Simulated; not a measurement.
# The cost of calculations on CH3CaGa

CH3CaGa has 6 atoms, and is taken here as neutral and with spin multiplicity 1. A run at the r²SCAN-D4/def2-SVP level (85 basis functions) needed 2.1 s, on 2 threads of an Arm Neoverse V1. Every run below took under ten seconds.

Neighbour distances: Ca–Ga 2.94 Å, Ca–C 2.28 Å, C–H 1.11 to 1.12 Å. No bond of normal length joins CH2CaGa and H, which come within 2.28 Å. Single points, run with an electronic-structure code. Each run used 2 threads of an Arm Neoverse V1.
- r²SCAN-D4 (def2-SVP, 85 functions; no search from other starts): 2.1 s; energy −2641.78671 hartree
- HF (STO-3G, 39 functions): 1.1 s; energy −2609.64059 hartree

No ratio is drawn from the two times, since the runs differ in settings.

The r²SCAN-D4/def2-SVP run was launched with `dft run input.yaml --threads 2 --pin off --max-ram 4350MiB --events-out events.jsonl --progress --plain --runs-dir runs`.

Times are wall-clock times, each measured once on a host shared with other jobs, which makes it rough. The program was a development build of December 2026, and later builds may differ in speed. Unless noted, its times include a search for a lower state from other starts. The results hold for the settings shown, and need not be converged.
